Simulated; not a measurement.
# What PBE and CCSD(T) cost for C2H4BClS

C2H4BClS (SMILES BSC(=C)Cl) has 9 atoms, and is taken here as neutral and with spin multiplicity 1. A run at the CCSD(T)/def2-TZVPP level (233 basis functions) took 62 s, on 4 threads of an Intel Xeon Platinum 8259CL (Cascade Lake). Every run below took under five minutes.

Neighbour distances include: C–Cl 1.72 Å, C–S 1.77 Å, B–S 1.75 Å, C–C 1.33 Å. Single points, run with an electronic-structure code. Each run used 4 threads of an Intel Xeon Platinum 8259CL (Cascade Lake).

| Method | Basis | Energy (hartree) | Correlation energy (hartree) | HOMO–LUMO gap (eV) | Dipole (D) | Wall time | Notes |
| --- | --- | --- | --- | --- | --- | --- | --- |
| PBE-D4 | def2-TZVPP (233 functions) | −961.40961 | – | 3.85 | 1.27 | 2.7 s | also forces |
| r²SCAN-D4 | def2-TZVPP (233 functions) | −961.78548 | – | 4.27 | 1.17 | 4.0 s | also forces |
| B3LYP-D4 | def2-TZVPP (233 functions) | −961.95982 | – | 5.39 | 1.16 | 4.2 s | also forces |
| PBE0-D4 | def2-TZVPP (233 functions) | −961.48981 | – | 5.80 | – | 3.4 s |  |
| ωB97X-V | def2-TZVPP (233 functions) | −961.74682 | – | 10.12 | – | 6.5 s |  |
| B2PLYP | def2-TZVPP (233 functions) | −961.55053 | – | – | – | 6.0 s | 13 frozen orbitals |
| MP2 | def2-QZVPP (431 functions) | −960.69809 | −0.85084 | – | – | 22 s | 13 frozen orbitals |
| CCSD(T) | def2-TZVPP (233 functions) | −960.69996 | −0.88100 | – | – | 62 s | 13 frozen orbitals |

With matching settings and hardware, r²SCAN-D4/def2-TZVPP took about 1.5 times as long as PBE-D4/def2-TZVPP, and B3LYP-D4/def2-TZVPP about 1.5 times. No ratio to PBE-D4/def2-TZVPP is drawn for the other higher levels, since the runs differ in settings.

The CCSD(T)/def2-TZVPP run was launched with `dft run in.yaml --threads 4 --pin off --events-out ev --progress --plain --max-ram 10444MiB`.

Times are wall-clock times, each measured once on a shared host, where other jobs can slow it. The times of the program are those of a development build of December 2026. Unless noted, its times include a search for a lower state from other starts. Results belong to these settings; their convergence is not shown here.
